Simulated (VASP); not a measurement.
# The cost of calculations on Li2CN2

The system is a periodic cell of composition Li2CN2. A run at the r²SCAN level (5 atoms, 4×4×5 k mesh) needed 8.0 min in VASP, with 1 MPI rank on an Intel Xeon. Every run below took under ten minutes.

Cell: 5 atoms, edges of 5.058 Å, angles of 137.2°, 137.2° and 62.1°, 11.78 Å³ per atom. Single points with forces and stress, computed with VASP 6.6.1. Settings: a 4×4×5 k mesh; no spin polarisation. Hardware for each run: 1 MPI rank on an Intel Xeon.

| Method | Basis | Gap (eV) | Pressure (GPa) | Largest force (eV/Å) | Wall time | Notes |
| --- | --- | --- | --- | --- | --- | --- |
| PBE | PAW (C, Li_sv, N), 750 eV | 3.98 | −2.6 | 2.503 | 94 s |  |
| r²SCAN | PAW (C, Li_sv, N), 830 eV | 4.27 | −4.8 | 2.995 | 8.0 min | also fields on a grid |

No cost ratio is given, since the runs differ in settings. The forces show that the atoms are well away from equilibrium. The time of r²SCAN includes a first step with PBE, which took 1.8 min.

Each step of the r²SCAN run was launched with `mpirun -np 1 vasp_std > vasp.out`.

Each time is the wall time of a single run on a shared host, where other jobs can slow it. Gaps are read on the k mesh, which can miss the band edges. The results hold for the settings shown, and need not be converged.
